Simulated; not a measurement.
# Ga64SiAs62 at 3 levels of theory: results, times and hardware

The system is a supercell of composition Ga64SiAs62. A run at the HSE06 level (127 atoms, 1×1×1 k mesh) needed 69 s, on one NVIDIA H100 GPU and 4 threads of an AMD EPYC 7R13 (Zen 3), building on an earlier run. Every run below took under five minutes.

Cell: 127 atoms, edges of 16.023 Å, angles of 60°, 22.90 Å³ per atom. Single points with forces, computed with an electronic-structure code. Settings: no spin polarisation. Hardware for each run: one NVIDIA H100 GPU and 4 threads of an AMD EPYC 7R13 (Zen 3).

| Method | Basis | k mesh | Gap (eV) | Largest force (eV/Å) | Wall time | Notes |
| --- | --- | --- | --- | --- | --- | --- |
| PBE | PAW (an earlier set), 420 eV | 2×2×2 shifted | 0.55 | 0.137 | 83 s | started from an earlier run; also populations and analysis of states |
| r²SCAN | PAW (an earlier set), 500 eV | 2×2×2 shifted | 0.73 | 0.152 | 41 s |  |
| HSE06 | PAW (an earlier set), 420 eV | 1×1×1 | – | 0.280 | 69 s | started from an earlier run; also populations and analysis of states |

No ratio to PBE is drawn for r²SCAN or HSE06, since the runs differ in settings. At one k point in this cell, the results of HSE06 may be off.

Each time is the wall time of a single run on a shared host, where other jobs can slow it. Other jobs may have used the GPU too. The program was a development build of December 2026, and later builds may differ in speed. Gaps lie between the cell's highest filled and lowest empty level on the k mesh. Results belong to these settings; their convergence is not shown here.
